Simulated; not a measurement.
Timings for InGa2N3: PBE, HSE06 and more

The system is a crystal of composition InGa2N3. A run at the HSE06 level (6 atoms, 6×6×6 k mesh) took 3.7 min, on 4 threads of an Arm Neoverse V1. Every run below took under five minutes.

Cell: 6 atoms, space group I-4m2, edges of 7.421 Å, angles of 154.4°, 154.4° and 36.5°, 12.67 Å³ per atom. Single points with forces, stress and bands on a path, run with an electronic-structure code. Settings: no spin polarisation. Hardware for each run: 4 threads of an Arm Neoverse V1.

Method  Basis        k mesh    Gap (eV)  Pressure (GPa)  Largest force (eV/Å)  Wall time  Notes
PBE     PAW, 420 eV  10×10×10  0.69      5.3             0.026                 9.5 s
r²SCAN  PAW, 500 eV  10×10×10  1.03      0.0             0.001                 18 s
HSE06   PAW, 420 eV  6×6×6     1.79      −0.6            0.168                 3.7 min
PBE0    PAW, 420 eV  6×6×6     2.44      −0.8            0.170                 3.9 min    also fields on a grid

No ratio to PBE is drawn for r²SCAN, HSE06 or PBE0, since the runs differ in settings.

Starting cell: 6 atoms, space group I-4m2, edges of 7.498 Å, angles of 154.4°, 154.4° and 36.5°, 13.09 Å³ per atom. Relaxation of cell and atoms, computed with an electronic-structure code. Further output: fields on a grid. Settings: plane waves to 500 eV with PAW; a 10×10×10 k mesh; no spin polarisation. r²SCAN took 93 s on 4 threads of an Arm Neoverse V1. Result: relaxed volume 12.67 Å³/atom, gap 1.03 eV.

The HSE06 run was launched with:
    dft run input.yaml --threads 4 --pin off --max-ram 6451MiB --backend cpu --events-out ev --progress --plain --runs-dir out

Each time is the wall time of a single run on a shared host, where other jobs can slow it. The times of the program are those of a development build of December 2026. Gaps are read on the k mesh, which can miss the band edges. Results belong to these settings; their convergence is not shown here.
